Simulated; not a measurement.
# How long does CCSD(T) take for C2H4Al?

C2H4Al (SMILES [CH2]1[CH2][Al]1) has 7 atoms, and is taken here as neutral and with spin multiplicity 2. A run at the CCSD(T)/def2-TZVPP level (160 basis functions) needed 18 s, on 2 threads of an AMD EPYC 9R45 (Zen 5). Every run below took under a minute.

Neighbour distances: Al–C 2.26 Å, C–C 1.40 Å, C–H 1.08 Å. Single points, run with an electronic-structure code. Settings: def2-TZVPP (160 functions); unrestricted. Each run used 2 threads of an AMD EPYC 9R45 (Zen 5).

| Method | Energy (hartree) | Correlation energy (hartree) | Wall time | Notes |
| --- | --- | --- | --- | --- |
| PBE-D4 | −320.76767 | – | 1.4 s |  |
| r²SCAN-D4 | −320.92983 | – | 2.4 s |  |
| B3LYP-D4 | −321.04327 | – | 1.3 s |  |
| PBE0-D4 | −320.79846 | – | 1.4 s |  |
| ωB97M-V | −320.94598 | – | 3.0 s |  |
| CCSD(T) | −320.38947 | −0.44736 | 18 s | 7 frozen orbitals |

No ratio to PBE-D4 is drawn for the higher levels, because of different settings or searches for a lower state.

The CCSD(T) run was launched with `dft run in.yaml --threads 2 --pin off --events-out ev --progress --plain --max-ram 4352MiB`.

Each time is the wall time of a single run on a shared host, where other jobs can slow it. The times of the program are those of a development build of December 2026. Unless noted, its times include a search for a lower state from other starts. The results hold for the settings shown, and need not be converged.
